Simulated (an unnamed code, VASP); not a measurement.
# ZrBr at 2 levels of theory: results, times and hardware

The system is a crystal of composition ZrBr. A relaxation of cell and atoms at the r²SCAN+rVV10 level (8 atoms, 2×8×6 k mesh) took 2.1 min in the unnamed code, on 4 threads of an Arm Neoverse V1.

Starting cell: 8 atoms, space group Pnma, edges of 11.018, 3.169 and 4.659 Å, angles of 90°, 20.33 Å³ per atom. Relaxation of cell and atoms, run with the unnamed code. Settings: plane waves to 500 eV with PAW; a 2×8×6 k mesh; no spin polarisation. r²SCAN+rVV10 took 2.1 min on 4 threads of an Arm Neoverse V1. Result: relaxed volume 21.16 Å³/atom, no gap.

The cell is the same as at the start above. Single point with forces and stress, computed with VASP 6.6.1. Settings: plane waves to 500 eV with PAW (Br, Zr_sv); a 2×6×4 k mesh; no spin polarisation; PBEsol. Result: no gap, pressure 0.2 GPa, largest force 0.010 eV/Å.

The r²SCAN+rVV10 run was launched with `dft run input.yaml --threads 4 --pin off --max-ram 4608MiB --backend cpu --events-out ev --progress --plain --runs-dir out`.

Each time is the wall time of a single run on a host shared with other jobs, which makes it rough. The unnamed code was a development build of December 2026, and later builds may differ in speed. Results belong to these settings; their convergence is not shown here.
